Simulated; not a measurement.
# CH10BNSi2 at 5 levels of theory: results, times and hardware

CH10BNSi2 (SMILES B[SiH](C)N[SiH3]) has 15 atoms, and is taken here as neutral and with spin multiplicity 1. A run at the CCSD(T)/def2-SVP level (128 basis functions) needed 13 s, on 2 threads of an Intel Xeon Platinum 8375C (Ice Lake). Every run below took under ten minutes.

Neighbour distances at the start include: Si–N 1.76 to 1.80 Å, Si–C 1.84 Å, B–Si 1.88 Å, Si–H 1.42 to 1.47 Å. Geometry optimisations, run with an electronic-structure code.
- PBE-D4 (def2-SVP, 128 functions): 34 s on 4 threads of an Intel Xeon Platinum 8488C (Sapphire Rapids); energy −701.95926 hartree, dipole 1.25 D
- PBE0 (6-31G, 73 functions): 5.0 min on 1 thread of an Intel Xeon at 2.5 GHz (Skylake/Cascade Lake); energy −702.17034 hartree, dipole 0.56 D

No ratio is drawn from the two times, since the runs differ in hardware and settings.

Another geometry was used too. Neighbour distances include: Si–N 1.74 to 1.76 Å, Si–C 1.90 Å, B–Si 2.02 Å, Si–H 1.49 to 1.50 Å. Single points, computed with an electronic-structure code. Each one ran with 2 threads of an Intel Xeon Platinum 8375C (Ice Lake).
- MP2 (def2-TZVPP, 317 functions; 13 frozen orbitals): 9.9 s; energy −701.52607 hartree, correlation energy −0.74004 hartree
- CCSD(T) (def2-SVP, 128 functions; 13 frozen orbitals): 13 s; energy −701.12795 hartree, correlation energy −0.69056 hartree

No ratio is drawn from the two times, since the runs differ in settings.

Another geometry was used too. Neighbour distances include: Si–N 1.72 to 1.76 Å, Si–C 1.91 Å, B–Si 1.96 Å, Si–H 1.47 to 1.49 Å. Single point, computed with an electronic-structure code. Settings: def2-SVP (128 functions); no search from other starts. r²SCAN-D4 took 2.3 s on 2 threads of an Intel Xeon Platinum 8375C (Ice Lake). Result: energy −702.30042 hartree, HOMO–LUMO gap 2.83 eV.

The CCSD(T)/def2-SVP run was launched with `dft run input.yaml --threads 2 --pin off --max-ram 5220MiB --events-out events.jsonl --progress --plain --runs-dir runs`.

Each time is the wall time of a single run on a host shared with other jobs, which makes it rough. The times of the program are those of a development build of December 2026. Unless noted, its times include a search for a lower state from other starts. Results belong to these settings; their convergence is not shown here.
